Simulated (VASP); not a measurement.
The cost of calculations on Ge

The system is a periodic cell of composition Ge. A run at the r²SCAN level (64 atoms, 1×1×1 k mesh) needed 8.1 min in VASP, on one NVIDIA H100 GPU and 1 MPI rank on an Intel Xeon Platinum 8481C (Sapphire Rapids). Every run below took under ten minutes.

Cell: 64 atoms, space group Fd-3m, edges of 11.351 Å, angles of 90°, 22.85 Å³ per atom. Single points, run with VASP 6.6.1. Settings: plane waves to 520 eV with PAW (Ge_d); a 1×1×1 k mesh; no spin polarisation. Hardware for each run: one NVIDIA H100 GPU and 1 MPI rank on an Intel Xeon Platinum 8481C (Sapphire Rapids).

Method  Gap (eV)  Pressure (GPa)  Wall time
PBEsol  none      1.9             2.9 min
r²SCAN  –         0.1             8.1 min

No ratio is drawn from the two times, because of a GPU on a shared host. The time of r²SCAN includes a first step with PBE, which took 2.3 min.

Each step of the r²SCAN run was launched with:
    mpirun -np 1 vasp_gam > vasp.out

Times are wall-clock times, each measured once on a shared host, where other jobs can slow it. Other jobs may have used the GPU too. The 1×1×1 mesh is coarse, and a denser one would cost more. Results belong to these settings; their convergence is not shown here.
